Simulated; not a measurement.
# How long does r²SCAN take for Mo14Ru?

The system is a supercell of composition Mo14Ru. A run at the r²SCAN level (15 atoms, 3×3×3 k mesh) needed 14 s, on 8 threads of an Intel Xeon Platinum 8259CL (Cascade Lake).

Cell: 15 atoms, edges of 6.323 Å, angles of 90°, 16.85 Å³ per atom. Single points with forces, run with an electronic-structure code. Settings: a 3×3×3 k mesh; no spin polarisation. Each one ran with 8 threads of an Intel Xeon Platinum 8259CL (Cascade Lake).

| Method | Basis | Gap (eV) | Largest force (eV/Å) | Wall time |
| --- | --- | --- | --- | --- |
| LDA | PAW (an earlier set), 420 eV | none | 0.161 | 5.9 s |
| PBEsol | PAW (an earlier set), 420 eV | none | 0.087 | 5.8 s |
| r²SCAN | PAW (an earlier set), 500 eV | none | 0.125 | 14 s |

No ratio to LDA is drawn for r²SCAN, since the runs differ in settings.

The r²SCAN run was launched with `dft run input.yaml --threads 8 --pin off --max-ram 18841MiB --backend cpu --events-out ev --progress --plain --runs-dir out`.

Times are wall-clock times, each measured once on a host shared with other jobs, which makes it rough. The times of the program are those of a development build of December 2026. Results belong to these settings; their convergence is not shown here.
